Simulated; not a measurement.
# What HF and r²SCAN cost for C3H8LiSi

C3H8LiSi has 13 atoms, and is taken here with a charge of +1 and with spin multiplicity 1. A run at the r²SCAN-D4/def2-SVP level (109 basis functions) finished in 4.5 s, on 2 threads of an Arm Neoverse N1. Every run below took under ten seconds.

Neighbour distances: Li–Si 2.57 Å, C–C 1.34 to 1.48 Å, Si–H 1.48 Å, C–H 1.08 to 1.09 Å. No bond of normal length joins C3H6 and LiSiH2, which come within 2.47 Å. Single points, computed with an electronic-structure code. Each one ran with 2 threads of an Arm Neoverse N1.

| Method | Basis | Energy (hartree) | Wall time | Notes |
| --- | --- | --- | --- | --- |
| r²SCAN-D4 | def2-SVP (109 functions) | −415.58590 | 4.5 s | no search from other starts |
| HF | STO-3G (37 functions) | −409.61430 | 0.30 s |  |

No cost ratio is given, since the runs differ in settings.

The r²SCAN-D4/def2-SVP run was launched with `dft run input.yaml --threads 2 --pin off --max-ram 4350MiB --events-out events.jsonl --progress --plain --runs-dir runs`.

Times are wall-clock times, each measured once on a shared host, where other jobs can slow it. The times of the program are those of a development build of December 2026. Unless noted, its times include a search for a lower state from other starts. The results hold for the settings shown, and need not be converged.
